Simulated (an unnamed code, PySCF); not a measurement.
# What PBE and B3LYP cost for C3H8BP

C3H8BP (SMILES C#CC[BH2-][PH3+]) has 13 atoms, and is taken here as neutral and with spin multiplicity 1. An NMR calculation at the B3LYP/pcSseg-2 level (299 basis functions) finished in 43 s in PySCF, on 1 thread of an Arm Neoverse V1.

Neighbour distances include: B–P 1.95 Å, C–C 1.21 to 1.45 Å, B–C 1.63 Å, P–H 1.41 to 1.42 Å. NMR calculations, computed with PySCF 2.14.0 (with in-house routines). Settings: pcSseg-2 (299 functions); density fitting.
- BP86: 57 s on 1 thread of an Arm Neoverse V1; mean C shielding 123.0 ppm, mean H shielding 28.50 ppm, HOMO–LUMO gap 5.16 eV
- PBE: 55 s on 1 thread of an Arm Neoverse V1; mean C shielding 122.9 ppm, mean H shielding 28.44 ppm, HOMO–LUMO gap 5.12 eV
- B3LYP: 43 s on 1 thread of an Arm Neoverse V1; mean C shielding 122.9 ppm, mean H shielding 28.75 ppm, HOMO–LUMO gap 6.67 eV
- PBE0: 36 s on 1 thread of an Arm Neoverse V2; mean C shielding 126.8 ppm, mean H shielding 28.59 ppm, HOMO–LUMO gap 7.18 eV

At the same numerical settings on the same kind of machine, B3LYP took about 0.79 times as long as PBE. A ratio under one can come from fewer iterations or a quieter host. No ratio to PBE is drawn for PBE0, since the runs differ in hardware.

Another geometry was used too. Neighbour distances include: B–P 1.93 Å, C–C 1.20 to 1.44 Å, B–C 1.65 Å, P–H 1.38 to 1.39 Å. Single point, computed with the unnamed code. Settings: def2-SVP (114 functions); no search from other starts; r²SCAN-D4. Result: energy −484.90950 hartree.

The r²SCAN-D4/def2-SVP run was launched with `dft run input.yaml --threads 2 --pin off --max-ram 4350MiB --events-out events.jsonl --progress --plain --runs-dir runs`.

Times are wall-clock times, each measured once on a host shared with other jobs, which makes it rough. The unnamed code was a development build of December 2026. The results hold for the settings shown, and need not be converged.
